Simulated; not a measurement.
# The cost of calculations on AlSi2H3

AlSi2H3 (SMILES [AlH]1[SiH][SiH+]1) has 6 atoms, and is taken here with a charge of +1 and with spin multiplicity 2. A run at the r²SCAN-D4/def2-SVP level (69 basis functions) needed 5.1 s, on 1 thread of an Arm Neoverse V1.

Neighbour distances: Si–Si 2.44 Å, Al–Si 2.43 to 2.50 Å, Si–H 1.49 to 1.65 Å, Al–H 1.60 Å. Single points, computed with an electronic-structure code. Settings: unrestricted. Each run used 1 thread of an Arm Neoverse V1.
- r²SCAN-D4 (def2-SVP, 69 functions; no search from other starts): 5.1 s; energy −822.49781 hartree
- HF (STO-3G, 30 functions): 0.60 s; energy −811.65563 hartree

No cost ratio is given, since the runs differ in settings.

The r²SCAN-D4/def2-SVP run was launched with `dft run input.yaml --threads 1 --pin off --max-ram 2610MiB --events-out events.jsonl --progress --plain --runs-dir runs`.

Times are wall-clock times, each measured once on a shared host, where other jobs can slow it. The program was a development build of December 2026, and later builds may differ in speed. Unless noted, its times include a search for a lower state from other starts. Results belong to these settings; their convergence is not shown here.
